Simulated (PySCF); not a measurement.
C4H12Pr: results and run times by method

C4H12Pr has 17 atoms, and is taken here as neutral and with spin multiplicity 1. A run at the ωB97X level (146 basis functions) took 45 s in PySCF, on 4 threads of an Intel Xeon at 2.5 GHz (Skylake/Cascade Lake), building on an earlier run. Every run below took under a minute.

Neighbour distances: Pr–C 2.36 to 2.37 Å, C–H 1.11 Å. Single points with forces, computed with PySCF 2.14.0. Settings: Pr lcecp-2-SVP with ECP47, C def2-SVP, H def2-SVP (146 functions); density fitting; one f electron in the core, outside the multiplicity; started from an earlier run. Each one ran with 4 threads of an Intel Xeon at 2.5 GHz (Skylake/Cascade Lake).

Method  Energy (hartree)  HOMO–LUMO gap (eV)  Dipole (D)  Wall time
TPSS    −198.81130        4.21                0.09        56 s
ωB97X   −198.70289        10.62               0.13        45 s

No cost ratio is given, because of a start from an earlier run.

The ωB97X run was launched with:
    OMP_NUM_THREADS=4 python run.py

Times are wall-clock times, each measured once on a shared host, where other jobs can slow it. Results belong to these settings; their convergence is not shown here.
